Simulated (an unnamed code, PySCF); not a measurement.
# CH9InSi2 at 15 levels of theory: results, times and hardware

CH9InSi2 (SMILES C[SiH2][InH][SiH3]) has 13 atoms, and is taken here as neutral and with spin multiplicity 1. A run at the CCSD(T)/def2-TZVPP level (291 basis functions) took 6.1 min in the unnamed code, on 4 threads of an Arm Neoverse V2.

Neighbour distances include: In–Si 2.58 Å, Si–C 1.88 Å, In–H 1.74 Å, Si–H 1.49 Å. Single points, run with the unnamed code. Settings: core potential. Each run used 4 threads of an Arm Neoverse V2.

| Method | Basis | Energy (hartree) | Correlation energy (hartree) | HOMO–LUMO gap (eV) | Dipole (D) | Wall time | Notes |
| --- | --- | --- | --- | --- | --- | --- | --- |
| LDA | def2-TZVPP (291 functions) | −809.57783 | – | 2.81 | – | 2.0 s |  |
| BLYP-D4 | def2-TZVPP (291 functions) | −812.59163 | – | 2.82 | – | 4.0 s |  |
| B97M-V | def2-TZVPP (291 functions) | −812.52127 | – | 3.15 | – | 15 s |  |
| r²SCAN-D4 | def2-TZVPP (291 functions) | −812.65392 | – | 3.30 | 1.28 | 7.5 s | also forces |
| HSE06-D4 | def2-TZVPP (291 functions) | −812.35396 | – | 3.84 | – | 5.5 s |  |
| PBE0-D4 | def2-TZVPP (291 functions) | −812.37263 | – | 4.58 | – | 4.9 s |  |
| ωB97X-V | def2-TZVPP (291 functions) | −812.54131 | – | 8.48 | – | 13 s |  |
| B2PLYP | def2-TZVPP (291 functions) | −812.15631 | – | – | – | 9.0 s | 15 frozen orbitals |
| MP2 | def2-QZVPP (549 functions) | −811.17868 | −0.94646 | – | – | 37 s | 15 frozen orbitals |
| RPA@PBE | def2-TZVPP (291 functions) | −811.40859 | −1.26173 | – | – | 9.5 s | 15 frozen orbitals |
| CCSD(T) | def2-TZVPP (291 functions) | −811.02488 | −0.81366 | – | – | 6.1 min | 15 frozen orbitals |

On like hardware and at like settings, B2PLYP/def2-TZVPP took about 4.6 times as long as LDA/def2-TZVPP, RPA@PBE/def2-TZVPP about 4.9 times and CCSD(T)/def2-TZVPP about 190 times. No ratio to LDA/def2-TZVPP is drawn for r²SCAN-D4/def2-TZVPP or MP2/def2-QZVPP, since the runs differ in settings.

Another geometry was used too. Neighbour distances include: In–Si 2.63 to 2.64 Å, Si–C 1.91 Å, In–H 1.84 Å, Si–H 1.48 to 1.49 Å. Single points, computed with PySCF 2.14.0. Each run used 1 thread of an Intel Xeon at 2.7 GHz.

| Method | Basis | Energy (hartree) | Correlation energy (hartree) | HOMO–LUMO gap (eV) | Dipole (D) | Notes |
| --- | --- | --- | --- | --- | --- | --- |
| BP86 | STO-3G (59 functions) | −6300.60188 | – | 2.96 | 0.58 | also forces |
| HF | def2-SVP (121 functions) | −809.95000 | – | 9.57 | 0.95 | core potential; also forces |
| PBE0 | def2-SVP (121 functions) | −812.10077 | – | 4.83 | 0.89 | core potential; also forces |
| CCSD | 3-21G (84 functions) | −6332.68840 | −0.30224 | – | – | 29 frozen orbitals |

The CCSD(T)/def2-TZVPP run was launched with `dft run in.yaml --threads 4 --pin off --events-out ev --progress --plain --max-ram 10444MiB`.

Each time is the wall time of a single run on a host shared with other jobs, which makes it rough. The unnamed code was a development build of December 2026, and later builds may differ in speed. Unless noted, its times include a search for a lower state from other starts. The results hold for the settings shown, and need not be converged.
